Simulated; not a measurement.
# The cost of calculations on CH4BeOS

CH4BeOS has 8 atoms, and is taken here as neutral and with spin multiplicity 1. A run at the r²SCAN-D4/def2-SVP level (75 basis functions) took 2.1 s, on 1 thread of an Arm Neoverse V1. Every run below took under ten seconds.

Neighbour distances include: C–S 1.61 Å, Be–S 2.14 Å, C–O 1.32 Å, Be–O 1.80 Å. Single points, computed with an electronic-structure code. Hardware for each run: 1 thread of an Arm Neoverse V1.
- r²SCAN-D4 (def2-SVP, 75 functions; no search from other starts): 2.1 s; energy −528.28047 hartree
- HF (STO-3G, 28 functions): 0.16 s; energy −521.14599 hartree

No cost ratio is given, since the runs differ in settings.

The r²SCAN-D4/def2-SVP run was launched with `dft run input.yaml --threads 1 --pin off --max-ram 2610MiB --events-out events.jsonl --progress --plain --runs-dir runs`.

Times are wall-clock times, each measured once on a shared host, where other jobs can slow it. The program was a development build of December 2026, and later builds may differ in speed. Unless noted, its times include a search for a lower state from other starts. The results hold for the settings shown, and need not be converged.
